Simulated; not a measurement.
# C3H9NaSi: results and run times by method

C3H9NaSi (SMILES CC[CH]([Na])[SiH3]) has 14 atoms, and is taken here as neutral and with spin multiplicity 1. A run at the r²SCAN-D4/def2-SVP level (120 basis functions) finished in 5.4 s, on 2 threads of an Intel Xeon at 2.5 GHz (Skylake/Cascade Lake).

Neighbour distances include: Si–C 1.85 Å, Na–C 2.37 Å, C–C 1.52 Å, Si–H 1.48 Å. Single points, run with an electronic-structure code. Hardware for each run: 2 threads of an Intel Xeon at 2.5 GHz (Skylake/Cascade Lake).

| Method | Basis | Energy (hartree) | Wall time | Notes |
| --- | --- | --- | --- | --- |
| r²SCAN-D4 | def2-SVP (120 functions) | −571.11419 | 5.4 s | no search from other starts |
| HF | STO-3G (42 functions) | −562.86454 | 0.57 s |  |

No cost ratio is given, since the runs differ in settings.

The r²SCAN-D4/def2-SVP run was launched with `dft run input.yaml --threads 2 --pin off --max-ram 4350MiB --events-out events.jsonl --progress --plain --runs-dir runs`.

Times are wall-clock times, each measured once on a host shared with other jobs, which makes it rough. The program was a development build of December 2026, and later builds may differ in speed. Unless noted, its times include a search for a lower state from other starts. The results hold for the settings shown, and need not be converged.
